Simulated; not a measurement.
CH3Co: results and run times by method

CH3Co (SMILES [CH3][Co+]) has 5 atoms, and is taken here with a charge of +1 and with spin multiplicity 2. A run at the PBE0-D4/def2-SVP level (60 basis functions) needed 8.2 s, on 4 threads of an AMD EPYC 9R14 (Zen 4).

Neighbour distances: Co–C 1.94 Å, C–H 1.09 Å. Single points, run with an electronic-structure code. Settings: unrestricted. Hardware for each run: 4 threads of an AMD EPYC 9R14 (Zen 4).

Method     Basis                    Energy (hartree)  Wall time  Notes
LDA        def2-TZVPP               −1419.39243       12 s
PBE-D4     def2-TZVPP               −1422.06663       24 s
r²SCAN-D4  def2-TZVPP               −1422.32267       27 s
B3LYP-D4   def2-TZVPP               −1422.40802       28 s
PBE0-D4    def2-SVP (60 functions)  −1421.83509       8.2 s
ωB97M-V    def2-TZVPP               −1422.25099       86 s
B2PLYP     def2-TZVPP               −1422.14423       31 s       6 frozen orbitals

No ratio to PBE-D4/def2-TZVPP is drawn for the higher levels, because of different settings or searches for a lower state. ⟨S²⟩ of the unrestricted determinant reaches 1.79, against 0.75 for a pure spin state.

The PBE0-D4/def2-SVP run was launched with:
    dft run input.yaml --threads 4 --pin off --max-ram 10240MiB --backend cpu --events-out ev --progress --plain --runs-dir out

Each time is the wall time of a single run on a shared host, where other jobs can slow it. The program was a development build of December 2026, and later builds may differ in speed. Unless noted, its times include a search for a lower state from other starts. Results belong to these settings; their convergence is not shown here.
